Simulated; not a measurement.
# Timings for InGa47O72: PBEsol and HSE06

The system is a supercell of composition InGa47O72 with a charge of +1 per cell. A run at the HSE06 level (120 atoms, 1×1×1 shifted k mesh) took 2.3 min, on one NVIDIA GB200 GPU and 8 threads of an Arm Neoverse V2. Every run below took under five minutes.

Cell: 120 atoms, edges of 12.277, 9.142 and 11.621 Å, angles of 90°, 103.7° and 90°, 10.56 Å³ per atom. Single point with forces, populations and analysis of states, run with an electronic-structure code. Settings: plane waves to 420 eV with PAW; a 1×1×1 shifted k mesh; spin-polarised; symmetry off. HSE06 took 2.3 min on one NVIDIA GB200 GPU and 8 threads of an Arm Neoverse V2. Result: gap 0.21 eV, largest force 0.203 eV/Å, net moment 1.00 μB.

At one k point in this cell, the results of HSE06 may be off.

Starting cell: 120 atoms, edges of 12.277, 9.142 and 11.621 Å, angles of 90°, 103.7° and 90°, 10.56 Å³ per atom. Its atoms' positions may differ from those above. Relaxation of the atoms, computed with an electronic-structure code. Further output: populations. Settings: plane waves to 420 eV with PAW; a 1×1×1 shifted k mesh; spin-polarised; symmetry off. PBEsol took 11 s on one NVIDIA GB200 GPU and 8 threads of an Arm Neoverse V2. Result: gap 0.04 eV, net moment 0.84 μB.

The HSE06 run was launched with `dft run in.yaml --threads 8 --pin off --max-ram 118750MiB --runs-dir r --events-out ev --progress --plain --backend cuda --devices 0, --max-vram 170GiB`.

Each time is the wall time of a single run on a host shared with other jobs, which makes it rough. Other jobs may have used the GPU too. The times of the program are those of a development build of December 2026. With spin, its times can include a search for a lower state. Gaps lie between the cell's highest filled and lowest empty level on the k mesh. Results belong to these settings; their convergence is not shown here.
